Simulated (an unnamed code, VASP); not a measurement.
# What PBE and r²SCAN cost for Al3BC3

The system is a periodic cell of composition Al3BC3. A run at the r²SCAN level (42 atoms, 6×6×2 k mesh) took 3.7 min in the unnamed code, on 1 thread of an Arm Neoverse V1.

Cell: 42 atoms, space group P6_3cm, edges of 5.894, 5.894 and 15.845 Å, angles of 90°, 90° and 120°, 11.35 Å³ per atom. Single points with forces, stress, populations and field gradients, run with the unnamed code. Settings: a 6×6×2 k mesh; no spin polarisation. Each one ran with 1 thread of an Arm Neoverse V1.
- PBE (plane waves to 420 eV with PAW): 2.0 min; gap 1.73 eV, pressure 3.3 GPa, largest force 0.134 eV/Å
- r²SCAN (plane waves to 500 eV with PAW): 3.7 min; gap 2.08 eV, pressure 0.5 GPa, largest force 0.041 eV/Å

No ratio is drawn from the two times, since the runs differ in settings.

The cell is the same as above. Single point with forces, stress and field gradients, computed with VASP 6.6.1. Settings: plane waves to 580 eV with PAW (Al, B, C); a 6×6×2 k mesh; no spin polarisation. r²SCAN result: gap 2.10 eV, pressure 0.0 GPa, largest force 0.024 eV/Å.

The r²SCAN (unnamed code) run was launched with `dft run input.yaml --threads 1 --pin off --max-ram 2560MiB --backend cpu --events-out ev --progress --plain --runs-dir out`.

Each time is the wall time of a single run on a shared host, where other jobs can slow it. The times of the unnamed code are those of a development build of December 2026. Gaps are read on the k mesh, which can miss the band edges. Results belong to these settings; their convergence is not shown here.
